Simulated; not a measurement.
Timings for CH4ClGaOS: B3LYP and RPA@HF

CH4ClGaOS has 9 atoms, and is taken here with a charge of −1 and with spin multiplicity 2. A run at the RPA@HF/def2-TZVPD level (259 basis functions) finished in 66 s, on 4 threads of an Arm Neoverse V2.

Neighbour distances include: Ga–Cl 2.13 Å, Ga–S 2.17 Å, Ga–O 1.77 Å, C–O 1.41 Å. Single point, run with an electronic-structure code. Settings: def2-TZVPD (259 functions); unrestricted. RPA@HF (26 frozen orbitals) took 66 s on 4 threads of an Arm Neoverse V2. Result: energy −2896.50961 hartree, correlation energy −1.00351 hartree.

Another geometry was used too. Neighbour distances include: Ga–Cl 2.12 Å, Ga–S 2.15 Å, Ga–O 1.77 Å, C–O 1.42 Å. The geometry need not be a minimum. Single point with forces, computed with an electronic-structure code. Settings: def2-mTZVP (135 functions); unrestricted. B3LYP-D3(BJ) took 6.0 s on 4 threads of an Arm Neoverse V2. Result: energy −2899.20943 hartree.

The RPA@HF/def2-TZVPD run was launched with:
    dft run in.yaml --threads 4 --pin off --events-out ev --progress --plain --max-ram 10444MiB

Times are wall-clock times, each measured once on a host shared with other jobs, which makes it rough. The program was a development build of December 2026, and later builds may differ in speed. Unless noted, its times include a search for a lower state from other starts. Results belong to these settings; their convergence is not shown here.
